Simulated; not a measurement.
# Timings for Ag2Hg7P8I6: r²SCAN, HSE06 and more

The system is a periodic cell of composition Ag2Hg7P8I6. A run at the HSE06 level (23 atoms, 2×2×2 k mesh) took 6.3 min, on 6 threads of an Intel Xeon 6975P-C (Granite Rapids).

Cell: 23 atoms, space group C2/m, edges of 8.666, 8.666 and 8.440 Å, angles of 99.5°, 99.5° and 79.9°, 26.49 Å³ per atom. Single points with forces, stress, DOS, Bader charges, populations and fields on a grid, computed with an electronic-structure code. Settings: no spin polarisation. Each one ran with 6 threads of an Intel Xeon 6975P-C (Granite Rapids).

| Method | Basis | k mesh | Gap (eV) | Pressure (GPa) | Largest force (eV/Å) | Wall time | Notes |
| --- | --- | --- | --- | --- | --- | --- | --- |
| r²SCAN | PAW (an earlier set), 500 eV | 4×4×4 | 0.97 | 0.0 | 0.019 | 2.0 min | also bands on a path |
| HSE06 | PAW (an earlier set), 420 eV | 2×2×2 | 1.42 | −0.1 | 0.161 | 6.3 min | also bands on a path |
| PBE0 | PAW (an earlier set), 420 eV | 2×2×2 | 2.05 | −0.2 | 0.183 | 2.7 min |  |

No ratio to r²SCAN is drawn for HSE06 or PBE0, since the runs differ in settings.

Starting cell: 23 atoms, space group C2/m, edges of 8.583, 8.583 and 8.336 Å, angles of 99.3°, 99.3° and 80°, 25.70 Å³ per atom. Relaxation of cell and atoms, run with an electronic-structure code. Settings: plane waves to 500 eV with PAW (an earlier set); a 2×2×2 k mesh; no spin polarisation. r²SCAN took 54 s on 6 threads of an Intel Xeon 6975P-C (Granite Rapids). Result: relaxed volume 26.49 Å³/atom, gap 0.99 eV.

The HSE06 run was launched with `dft run input.yaml --threads 6 --pin off --max-ram 14336MiB --backend cpu --events-out ev --progress --plain --runs-dir out`.

Times are wall-clock times, each measured once on a host shared with other jobs, which makes it rough. The program was a development build of December 2026, and later builds may differ in speed. Gaps are read on the k mesh, which can miss the band edges. The results hold for the settings shown, and need not be converged.
